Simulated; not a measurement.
# CH8BFN2SSi: results and run times by method

CH8BFN2SSi (SMILES NCB(S)[SiH](N)F) has 15 atoms, and is taken here as neutral and with spin multiplicity 1. A geometry optimisation at the BHLYP/6-31G level (87 basis functions) finished in 8.0 min, on 1 thread of an Intel Xeon at 2.5 GHz (Skylake/Cascade Lake). Every run below took under ten minutes.

Neighbour distances at the start include: Si–F 1.72 Å, B–S 1.88 Å, Si–N 1.80 Å, B–Si 1.92 Å. Geometry optimisations, computed with an electronic-structure code.

| Method | Basis | Energy (hartree) | Dipole (D) | Wall time | Hardware | Notes |
| --- | --- | --- | --- | --- | --- | --- |
| PBE-D4 | def2-SVP (146 functions) | −963.85033 | 2.82 | 70 s | 2 threads, AMD EPYC 9R14 (Zen 4) |  |
| B3LYP-D4 | STO-3G (51 functions) | −953.40577 | 2.47 | 95 s | 1 thread, Arm Neoverse V2 | no search from other starts |
| BHLYP | 6-31G (87 functions) | −964.57317 | 3.37 | 8.0 min | 1 thread, Intel Xeon at 2.5 GHz (Skylake/Cascade Lake) |  |

No ratio to PBE-D4/def2-SVP is drawn for B3LYP-D4/STO-3G or BHLYP/6-31G, since the runs differ in hardware and settings.

The BHLYP/6-31G run was launched with `dft run input.yaml --threads 1 --pin off --max-ram 2048MiB --backend cpu --events-out ev --progress --plain --runs-dir out`.

Times are wall-clock times, each measured once on a shared host, where other jobs can slow it. The times of the program are those of a development build of December 2026. Unless noted, its times include a search for a lower state from other starts. Results belong to these settings; their convergence is not shown here.
